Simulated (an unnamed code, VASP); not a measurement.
The cost of calculations on Ti3Pd

The system is a crystal of composition Ti3Pd. A relaxation of cell and atoms at the r²SCAN level (4 atoms, 6×6×6 k mesh) took 17 min in VASP, with 1 MPI rank on an AMD EPYC 7R43 (Zen 3).

Starting cell: 4 atoms, space group Pm-3m, edges of 4.070 Å, angles of 90°, 16.85 Å³ per atom. Relaxation of cell and atoms, run with VASP 6.6.1. Settings: plane waves to 600 eV with PAW (Pd, Ti_sv); a 6×6×6 k mesh; no spin polarisation. r²SCAN took 17 min with 1 MPI rank on an AMD EPYC 7R43 (Zen 3). Result: relaxed volume 16.28 Å³/atom, no gap.

The time of r²SCAN includes a first step with PBE, which took 70 s.

Starting cell: 4 atoms, space group Pm-3m, edges of 4.034 Å, angles of 90°, 16.41 Å³ per atom. Relaxation of cell and atoms, run with the unnamed code. Settings: plane waves to 420 eV with PAW; a 12×12×12 k mesh; no spin polarisation; PBE. Result: relaxed volume 16.45 Å³/atom, no gap.

Each step of the r²SCAN run was launched with:
    mpirun -np 1 vasp_std > vasp.out

Times are wall-clock times, each measured once on a host shared with other jobs, which makes it rough. Results belong to these settings; their convergence is not shown here.
